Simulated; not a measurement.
# The cost of calculations on B2SiHOF

B2SiHOF has 6 atoms, and is taken here as neutral and with spin multiplicity 1. A run at the r²SCAN-D4/def2-SVP level (79 basis functions) took 1.1 s, on 1 thread of an Intel Xeon 6975P-C (Granite Rapids). Every run below took under ten seconds.

Neighbour distances include: Si–O 1.71 Å, B–Si 1.83 to 2.35 Å, B–F 1.33 Å, B–O 1.40 Å. Single points, computed with an electronic-structure code. Each run used 1 thread of an Intel Xeon 6975P-C (Granite Rapids).

| Method | Basis | Energy (hartree) | HOMO–LUMO gap (eV) | Wall time | Notes |
| --- | --- | --- | --- | --- | --- |
| r²SCAN-D4 | def2-SVP (79 functions) | −514.40685 | 1.61 | 1.1 s | no search from other starts |
| HF | STO-3G (30 functions) | −506.68045 | – | 0.14 s |  |

No cost ratio is given, since the runs differ in settings.

The r²SCAN-D4/def2-SVP run was launched with `dft run input.yaml --threads 1 --pin off --max-ram 2610MiB --events-out events.jsonl --progress --plain --runs-dir runs`.

Each time is the wall time of a single run on a shared host, where other jobs can slow it. The program was a development build of December 2026, and later builds may differ in speed. Unless noted, its times include a search for a lower state from other starts. Results belong to these settings; their convergence is not shown here.
